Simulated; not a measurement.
Timings for C2H7NOS2W: LDA, CCSD(T) and more

C2H7NOS2W has 14 atoms, and is taken here as neutral and with spin multiplicity 1. A run at the CCSD(T)/def2-TZVPP level (362 basis functions) needed 27 s, on one NVIDIA H100 GPU and 2 threads of an AMD EPYC 7R13 (Zen 3).

Neighbour distances include: W–S 2.13 Å, W–O 1.89 Å, W–N 1.92 Å, W–C 2.95 Å. Single points, run with an electronic-structure code. Settings: core potential. Each run used one NVIDIA H100 GPU and 2 threads of an AMD EPYC 7R13 (Zen 3).

Method      Basis                       Energy (hartree)  Correlation energy (hartree)  HOMO–LUMO gap (eV)  Dipole (D)  Wall time  Notes
LDA         def2-TZVPP (362 functions)  −1069.63024       –                             2.74                –           2.3 s
BLYP-D4     def2-TZVPP (362 functions)  −1074.13910       –                             2.73                –           3.2 s
B97M-V      def2-TZVPP (362 functions)  −1073.95293       –                             3.18                –           4.8 s
r²SCAN-D4   def2-TZVPP (362 functions)  −1074.06541       –                             3.05                4.26        4.0 s      also forces
HSE06-D4    def2-TZVPP (362 functions)  −1073.63665       –                             3.78                –           3.7 s
PBE0-D4     def2-TZVPP (362 functions)  −1073.66292       –                             4.55                –           3.3 s
r²SCANh-D4  def2-TZVPP (362 functions)  −1074.01892       –                             3.72                –           3.5 s
PBE-QIDH    def2-TZVPP (362 functions)  −1073.35686       –                             –                   –           5.5 s      14 frozen orbitals
MP2         def2-QZVPP (659 functions)  −1072.67964       −1.82821                      –                   –           7.0 s      14 frozen orbitals
RPA@PBE     def2-TZVPP (362 functions)  −1073.24830       −2.53324                      –                   –           5.5 s      14 frozen orbitals
CCSD(T)     def2-TZVPP (362 functions)  −1072.57588       −1.75760                      –                   –           27 s       14 frozen orbitals

No ratio to LDA/def2-TZVPP is drawn for the higher levels, because of different settings or a GPU on a shared host.

The CCSD(T)/def2-TZVPP run was launched with:
    dft run in.yaml --threads 2 --pin off --events-out ev --progress --plain --max-ram 22528MiB --backend cuda --devices 0, --max-vram 18GiB

Each time is the wall time of a single run on a shared host, where other jobs can slow it. Other jobs may have used the GPU too. The times of the program are those of a development build of December 2026. Unless noted, its times include a search for a lower state from other starts. Results belong to these settings; their convergence is not shown here.
